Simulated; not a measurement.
# What PBE and CCSD(T) cost for C2H5BSi

C2H5BSi (SMILES BC#[Si]C) has 9 atoms, and is taken here as neutral and with spin multiplicity 1. A run at the CCSD(T)/def2-TZVPP level (205 basis functions) took 63 s, on 2 threads of an Arm Neoverse V2. Every run below took under five minutes.

Neighbour distances: Si–C 1.70 to 1.89 Å, B–C 1.44 Å, C–H 1.09 Å, B–H 1.20 Å. Single points, run with an electronic-structure code. Settings: def2-TZVPP (205 functions). Each one ran with 2 threads of an Arm Neoverse V2.

| Method | Energy (hartree) | Correlation energy (hartree) | HOMO–LUMO gap (eV) | Wall time | Notes |
| --- | --- | --- | --- | --- | --- |
| PBE-D4 | −393.19563 | – | – | 2.1 s |  |
| r²SCAN-D4 | −393.39531 | – | – | 4.6 s |  |
| B3LYP-D4 | −393.53269 | – | – | 2.5 s |  |
| PBE0-D4 | −393.22992 | – | 3.98 | 2.9 s |  |
| ωB97M-V | −393.40673 | – | – | 9.0 s |  |
| CCSD(T) | −392.78968 | −0.60636 | – | 63 s | 8 frozen orbitals |

At the same numerical settings on the same kind of machine, r²SCAN-D4 took about 2.1 times as long as PBE-D4, ωB97M-V about 4.2 times and CCSD(T) about 29 times.

The CCSD(T) run was launched with `dft run in.yaml --threads 2 --pin off --events-out ev --progress --plain --max-ram 4352MiB`.

Times are wall-clock times, each measured once on a host shared with other jobs, which makes it rough. The times of the program are those of a development build of December 2026. Unless noted, its times include a search for a lower state from other starts. Results belong to these settings; their convergence is not shown here.
